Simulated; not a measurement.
# The cost of calculations on CH4Cl2SiTe

CH4Cl2SiTe (SMILES C[Si](Cl)(Cl)[TeH]) has 9 atoms, and is taken here as neutral and with spin multiplicity 3, which need not be its ground state. A run at the PBE0/def2-SVPD level (165 basis functions) finished in 24 s, on 2 threads of an Intel Xeon Platinum 8259CL (Cascade Lake). Every run below took under a minute.

Neighbour distances include: Si–Te 2.51 Å, Si–Cl 2.08 Å, Si–C 1.86 Å, Te–H 1.67 Å. Single point, computed with an electronic-structure code. Settings: def2-SVPD (165 functions); unrestricted; core potential. PBE0 took 24 s on 2 threads of an Intel Xeon Platinum 8259CL (Cascade Lake). Result: energy −1517.56908 hartree.

Another geometry was used too. Neighbour distances include: Si–Te 2.49 Å, Si–Cl 2.03 Å, Si–C 1.90 Å, Te–H 1.64 Å. Single point, computed with an electronic-structure code. Settings: def2-SVP (114 functions); unrestricted; no search from other starts; core potential. r²SCAN-D4 took 4.8 s on 2 threads of an Intel Xeon Platinum 8259CL (Cascade Lake). Result: energy −1518.00060 hartree.

The PBE0/def2-SVPD run was launched with `dft run input.yaml --threads 2 --pin off --max-ram 4350MiB --events-out events.jsonl --progress --plain --runs-dir runs`.

Times are wall-clock times, each measured once on a shared host, where other jobs can slow it. The program was a development build of December 2026, and later builds may differ in speed. Unless noted, its times include a search for a lower state from other starts. The results hold for the settings shown, and need not be converged.
